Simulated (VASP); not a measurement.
# Timings for RaBr2: PBE, r²SCAN and more

The system is a crystal of composition RaBr2. A run at the r²SCAN level (12 atoms, 4×4×2 k mesh) finished in 39 min in VASP, with 1 MPI rank on an Intel Xeon.

Cell: 12 atoms, space group Pnma, edges of 8.553, 5.203 and 10.306 Å, angles of 90°, 38.22 Å³ per atom. Single points with forces and stress, computed with VASP 6.6.1. Settings: a 4×4×2 k mesh; no spin polarisation.
- PBE (plane waves to 520 eV with PAW (Br, Ra_sv)): 7.9 min with 1 MPI rank on an AMD EPYC (Zen 5); gap 4.08 eV, pressure −0.1 GPa, largest force 0.011 eV/Å
- PBEsol (plane waves to 500 eV with PAW (Br, Ra_sv)): 8.0 min with 1 MPI rank on an AMD EPYC (Zen 5); gap 3.89 eV, pressure −1.8 GPa, largest force 0.052 eV/Å
- r²SCAN (plane waves to 550 eV with PAW (Br, Ra_sv)): 39 min with 1 MPI rank on an Intel Xeon; gap 4.81 eV, pressure −0.6 GPa, largest force 0.038 eV/Å

No ratio to PBE is drawn for r²SCAN, since the runs differ in hardware and settings. The time of r²SCAN includes a first step with PBE, which took 15 min.

Each step of the r²SCAN run was launched with `mpirun -np 1 vasp_std > vasp.out`.

Each time is the wall time of a single run on a host shared with other jobs, which makes it rough. Gaps are read on the k mesh, which can miss the band edges. Results belong to these settings; their convergence is not shown here.
